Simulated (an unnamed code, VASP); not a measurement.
# Zn: results and run times by method

The system is a crystal of composition Zn. A relaxation of cell and atoms at the B3LYP level (1 atom, 6×6×6 k mesh) took 43 s in the unnamed code, on one NVIDIA H100 GPU and 2 threads of an AMD EPYC 7R13 (Zen 3).

Cell: 1 atom, space group Fm-3m, edges of 2.779 Å, angles of 60°, 15.17 Å³ per atom. Single points with forces and stress, computed with the unnamed code. Settings: no spin polarisation.

| Method | Basis | k mesh | Gap (eV) | Pressure (GPa) | Wall time | Hardware | Notes |
| --- | --- | --- | --- | --- | --- | --- | --- |
| PBE | PAW, 520 eV | 8×8×8 | none | 0.2 | 0.53 s | 1 thread, Arm Neoverse V2 |  |
| r²SCAN | PAW, 500 eV | 7×7×7 | none | −4.9 | 1.4 s | 2 threads, Arm Neoverse V1 | also bands on a path |
| HF | PAW, 420 eV | 6×6×6 | none | 10.0 | 19 s | 1 × NVIDIA H100 + 2 threads, AMD EPYC 7R13 (Zen 3) | also fields on a grid |
| r²SCAN0 | PAW, 500 eV | 6×6×6 | none | −3.4 | 11 s | 1 × NVIDIA H100 + 2 threads, AMD EPYC 7R13 (Zen 3) |  |
| r²SCAN50 | PAW, 500 eV | 6×6×6 | none | −1.7 | 13 s | 1 × NVIDIA H100 + 2 threads, AMD EPYC 7R13 (Zen 3) |  |
| r²SCANh | PAW, 500 eV | 6×6×6 | none | −4.4 | 11 s | 1 × NVIDIA H100 + 2 threads, AMD EPYC 7R13 (Zen 3) |  |

No ratio to PBE is drawn for the higher levels, since the runs differ in hardware and settings.

The starting cell is the same as above. Relaxations of cell and atoms, run with VASP 6.6.1. Settings: plane waves to 600 eV with PAW (Zn); an 18×18×18 k mesh; no spin polarisation. Hardware for each run: 1 MPI rank on an Intel Xeon Platinum 8259CL (Cascade Lake).

| Method | Relaxed volume (Å³/atom) | Gap (eV) |
| --- | --- | --- |
| PBE-D3(BJ) | 14.31 | none |
| r²SCAN | 14.33 | none |

The starting cell is the same as at the start above. Relaxations of cell and atoms, run with the unnamed code. Settings: plane waves to 420 eV with PAW; no spin polarisation.

| Method | k mesh | Relaxed volume (Å³/atom) | Gap (eV) | Wall time | Hardware |
| --- | --- | --- | --- | --- | --- |
| PBE | 12×12×12 | 15.13 | none | 0.91 s | 2 threads, AMD EPYC 9R45 (Zen 5) |
| B3LYP | 6×6×6 | 15.91 | none | 43 s | 1 × NVIDIA H100 + 2 threads, AMD EPYC 7R13 (Zen 3) |

No cost ratio is given, since the runs differ in hardware and settings.

Each step of the r²SCAN (VASP) run was launched with `mpirun -np 1 vasp_std > vasp.out`.

Each time is the wall time of a single run on a host shared with other jobs, which makes it rough. Other jobs may have used the GPU too. The times of the unnamed code are those of a development build of December 2026. The 6×6×6 mesh is coarse, and a denser one would cost more. The results hold for the settings shown, and need not be converged.
